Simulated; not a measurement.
# How long does CCSD(T) take for PHO?

PHO has 3 atoms, and is taken here as neutral and with spin multiplicity 5, which need not be its ground state. A run at the CCSD(T)/def2-QZVPP level (157 basis functions) needed 19 s, on 4 threads of an Arm Neoverse V1. Every run below took under a minute.

Neighbour distances: P–O 1.63 Å, O–H 0.96 Å. Single points, run with an electronic-structure code. Settings: unrestricted.

| Method | Basis | Energy (hartree) | Correlation energy (hartree) | Wall time | Hardware | Notes |
| --- | --- | --- | --- | --- | --- | --- |
| PBE | cc-pVDZ (37 functions) | −416.62143 | – | 1.0 s | 1 thread, AMD EPYC 7R13 (Zen 3) |  |
| r²SCAN | cc-pVDZ (37 functions) | −416.80042 | – | 2.4 s | 1 thread, AMD EPYC 7R13 (Zen 3) |  |
| HF | cc-pVDZ (37 functions) | −415.91430 | – | 0.39 s | 1 thread, AMD EPYC 7R13 (Zen 3) |  |
| B3LYP | cc-pVDZ (37 functions) | −416.86483 | – | 0.96 s | 1 thread, AMD EPYC 7R13 (Zen 3) |  |
| PBE0 | cc-pVDZ (37 functions) | −416.64766 | – | 0.81 s | 1 thread, AMD EPYC 7R13 (Zen 3) |  |
| ωB97M-V | cc-pVDZ (37 functions) | −416.79442 | – | 3.3 s | 1 thread, AMD EPYC 7R13 (Zen 3) |  |
| B2PLYP | cc-pVDZ (37 functions) | −416.65300 | – | 1.2 s | 1 thread, AMD EPYC 7R13 (Zen 3) | 6 frozen orbitals |
| RPA@PBE | cc-pVDZ (37 functions) | −416.30456 | −0.41967 | 1.8 s | 1 thread, AMD EPYC 7R13 (Zen 3) | 6 frozen orbitals |
| CCSD(T) | cc-pVDZ (37 functions) | −416.18534 | −0.27103 | 1.2 s | 1 thread, AMD EPYC 7R13 (Zen 3) | 6 frozen orbitals |
| CCSD(T) | def2-QZVPP (157 functions) | −416.36632 | −0.37373 | 19 s | 4 threads, Arm Neoverse V1 | 6 frozen orbitals |
| CCSDT(Q) | cc-pVDZ (37 functions) | −416.18715 | −0.27284 | 10 s | 1 thread, AMD EPYC 7R13 (Zen 3) | 6 frozen orbitals |
| CCSDTQ | cc-pVDZ (37 functions) | −416.18704 | −0.27273 | 56 s | 1 × NVIDIA H100 + 2 threads, AMD EPYC 7R13 (Zen 3) | 6 frozen orbitals |

No ratio to PBE/cc-pVDZ is drawn for the higher levels, because of different hardware or settings or searches for a lower state. CCSDTQ/cc-pVDZ lies 1.70 millihartree below CCSD(T)/cc-pVDZ.

The CCSD(T)/def2-QZVPP run was launched with `dft run in.yaml --threads 4 --pin off --events-out ev --progress --plain --max-ram 9574MiB`.

Each time is the wall time of a single run on a shared host, where other jobs can slow it. Other jobs may have used the GPU too. The times of the program are those of a development build of December 2026. Unless noted, its times include a search for a lower state from other starts. Results belong to these settings; their convergence is not shown here.
